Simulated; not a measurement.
# C2H9AlO2: results and run times by method

C2H9AlO2 (SMILES CC[OH+][AlH2-][OH]) has 14 atoms, and is taken here as neutral and with spin multiplicity 1. A run at the r²SCAN-D4/def2-SVP level (119 basis functions) needed 2.6 s, on 2 threads of an Intel Xeon Platinum 8259CL (Cascade Lake).

Neighbour distances include: Al–O 1.65 to 1.90 Å, C–O 1.42 Å, C–C 1.52 Å, Al–H 1.55 to 1.56 Å. Single points, computed with an electronic-structure code. Each one ran with 2 threads of an Intel Xeon Platinum 8259CL (Cascade Lake).
- r²SCAN-D4 (def2-SVP, 119 functions; no search from other starts): 2.6 s; energy −474.14188 hartree, HOMO–LUMO gap 5.98 eV
- HF (STO-3G, 38 functions): 0.30 s; energy −466.75626 hartree

No ratio is drawn from the two times, since the runs differ in settings.

The r²SCAN-D4/def2-SVP run was launched with `dft run input.yaml --threads 2 --pin off --max-ram 5220MiB --events-out events.jsonl --progress --plain --runs-dir runs`.

Times are wall-clock times, each measured once on a shared host, where other jobs can slow it. The times of the program are those of a development build of December 2026. Unless noted, its times include a search for a lower state from other starts. Results belong to these settings; their convergence is not shown here.
